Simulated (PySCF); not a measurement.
# How long does PBE0 take for C7H14BN?

C7H14BN (SMILES C#CC1CC[BH2-][N+]1(C)C) has 23 atoms, and is taken here as neutral and with spin multiplicity 1. An NMR calculation at the PBE0/pcSseg-1 level (223 basis functions) needed 1.8 min in PySCF, on 1 thread of an Arm Neoverse N1. Every run below took under five minutes.

Neighbour distances include: C–N 1.47 to 1.50 Å, C–C 1.21 to 1.54 Å, B–N 1.66 Å, B–C 1.63 Å. NMR calculations, run with PySCF 2.14.0 (with in-house routines). Settings: pcSseg-1 (223 functions); density fitting. Each one ran with 1 thread of an Arm Neoverse N1.
- PBE0 (also field gradients and fields on a grid): 1.8 min; mean C shielding 132.1 ppm, mean H shielding 29.08 ppm, HOMO–LUMO gap 7.65 eV
- WP04: 80 s; mean C shielding 121.0 ppm, mean H shielding 29.51 ppm, HOMO–LUMO gap 6.78 eV

No cost ratio is given, since the runs differ in settings.

Each time is the wall time of a single run on a host shared with other jobs, which makes it rough. Results belong to these settings; their convergence is not shown here.
